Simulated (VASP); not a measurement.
# Sc2Hf2 at 2 levels of theory: results, times and hardware

The system is a slab of composition Sc2Hf2. A run at the r²SCAN-D3(BJ) level (4 atoms, 6×6×1 k mesh) finished in 8.3 min in VASP, with 1 MPI rank on an AMD EPYC (Zen 5).

Cell: 4 atoms, edges of 3.240, 3.240 and 22.656 Å, angles of 90°, 90° and 120°. Single point with forces and stress, run with VASP 6.6.1. Settings: plane waves to 440 eV with PAW (Hf_pv, Sc_sv); a 6×6×1 k mesh; no spin polarisation. r²SCAN-D3(BJ) took 8.3 min with 1 MPI rank on an AMD EPYC (Zen 5). Result: no gap, largest force 0.466 eV/Å.

The time of r²SCAN-D3(BJ) includes a first step with PBE, which took 87 s.

Another structure of this composition: 4 atoms, edges of 3.240, 3.240 and 24.656 Å, angles of 90°, 90° and 120°. Single point with forces and stress, computed with VASP 6.6.1. Settings: plane waves to 400 eV with PAW (Hf_pv, Sc_sv); a 6×6×1 k mesh; no spin polarisation. PBEsol-D3(BJ) took 2.9 min with 1 MPI rank on an AMD EPYC 7R13 (Zen 3). Result: no gap, largest force 0.611 eV/Å.

The forces show that the atoms are well away from equilibrium. A busy host probably lengthened the run of PBEsol-D3(BJ).

Each step of the r²SCAN-D3(BJ) run was launched with `mpirun -np 1 vasp_std > vasp.out`.

Times are wall-clock times, each measured once on a shared host, where other jobs can slow it. Results belong to these settings; their convergence is not shown here.
